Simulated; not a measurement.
# Ru3B5: results and run times by method

The system is a crystal of composition Ru3B5. A run at the r²SCAN level (8 atoms, 12×12×4 k mesh) finished in 39 s, on 1 thread of an Arm Neoverse V2. Every run below took under a minute.

Cell: 8 atoms, space group P-6m2, edges of 2.923, 2.923 and 10.028 Å, angles of 90°, 90° and 120°, 9.27 Å³ per atom. Single points with forces and stress, computed with an electronic-structure code. Settings: no spin polarisation. Hardware for each run: 1 thread of an Arm Neoverse V2.
- PBE (plane waves to 420 eV with PAW; 12×12×2 mesh): 9.3 s; no gap, pressure −0.1 GPa, largest force 0.032 eV/Å
- r²SCAN (plane waves to 500 eV with PAW; 12×12×4 mesh): 39 s; no gap, pressure −3.3 GPa, largest force 0.098 eV/Å

No ratio is drawn from the two times, since the runs differ in settings.

The r²SCAN run was launched with `dft run input.yaml --threads 1 --pin off --max-ram 2560MiB --backend cpu --events-out ev --progress --plain --runs-dir out`.

Times are wall-clock times, each measured once on a host shared with other jobs, which makes it rough. The times of the program are those of a development build of December 2026. The results hold for the settings shown, and need not be converged.
